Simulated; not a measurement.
# AlGeSbH3F at 2 levels of theory: results, times and hardware

AlGeSbH3F has 7 atoms, and is taken here as neutral and with spin multiplicity 1. A run at the r²SCAN-D4/def2-SVP level (105 basis functions) took 1.6 s, on 2 threads of an Intel Xeon Platinum 8375C (Ice Lake).

Neighbour distances: Ge–Sb 2.52 Å, Al–F 1.66 Å, Ge–H 1.73 Å, Al–H 1.53 to 1.82 Å. Single points, computed with an electronic-structure code. Hardware for each run: 2 threads of an Intel Xeon Platinum 8375C (Ice Lake).

| Method | Basis | Energy (hartree) | HOMO–LUMO gap (eV) | Wall time | Notes |
| --- | --- | --- | --- | --- | --- |
| r²SCAN-D4 | def2-SVP (105 functions) | −2660.94953 | 0.94 | 1.6 s | no search from other starts; core potential |
| HF | STO-3G (62 functions) | −8641.83832 | – | 0.82 s |  |

No ratio is drawn from the two times, since the runs differ in settings.

The r²SCAN-D4/def2-SVP run was launched with `dft run input.yaml --threads 2 --pin off --max-ram 4350MiB --events-out events.jsonl --progress --plain --runs-dir runs`.

Each time is the wall time of a single run on a shared host, where other jobs can slow it. The program was a development build of December 2026, and later builds may differ in speed. Unless noted, its times include a search for a lower state from other starts. Results belong to these settings; their convergence is not shown here.
